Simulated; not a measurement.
# What PBE and HSE06 cost for Mo2RuSe4

The system is a periodic cell of composition Mo2RuSe4. A run at the HSE06 level (14 atoms, 2×2×2 k mesh) finished in 2.2 min, on one NVIDIA H100 GPU and 2 threads of an AMD EPYC 7R13 (Zen 3).

Cell: 14 atoms, space group P-1, edges of 6.706, 6.710 and 6.815 Å, angles of 92.1°, 94.4° and 94°, 21.77 Å³ per atom. Single points with forces, stress and bands on a path, computed with an electronic-structure code. Settings: no spin polarisation. Each one ran with one NVIDIA H100 GPU and 2 threads of an AMD EPYC 7R13 (Zen 3).

| Method | Basis | k mesh | Gap (eV) | Pressure (GPa) | Largest force (eV/Å) | Wall time | Notes |
| --- | --- | --- | --- | --- | --- | --- | --- |
| PBE | PAW, 420 eV | 4×4×4 | 0.46 | 1.9 | 0.431 | 34 s |  |
| r²SCAN | PAW, 500 eV | 4×4×4 | 0.59 | 0.0 | 0.001 | 31 s |  |
| HSE06 | PAW, 420 eV | 2×2×2 | 0.95 | −2.4 | 0.478 | 2.2 min | also fields on a grid |
| PBE0 | PAW, 420 eV | 2×2×2 | 1.60 | −2.4 | 0.511 | 2.1 min |  |

No ratio to PBE is drawn for r²SCAN, HSE06 or PBE0, since the runs differ in settings.

Starting cell: 14 atoms, space group P-1, edges of 6.727, 6.734 and 6.838 Å, angles of 92°, 94° and 93.8°, 22.00 Å³ per atom. Relaxation of cell and atoms, run with an electronic-structure code. Settings: plane waves to 500 eV with PAW; a 4×4×4 k mesh; no spin polarisation. r²SCAN took 2.3 min on one NVIDIA H100 GPU and 2 threads of an AMD EPYC 7R13 (Zen 3). Result: relaxed volume 21.77 Å³/atom, gap 0.59 eV.

Times are wall-clock times, each measured once on a shared host, where other jobs can slow it. Other jobs may have used the GPU too. The times of the program are those of a development build of December 2026. Gaps are read on the k mesh, which can miss the band edges. Results belong to these settings; their convergence is not shown here.
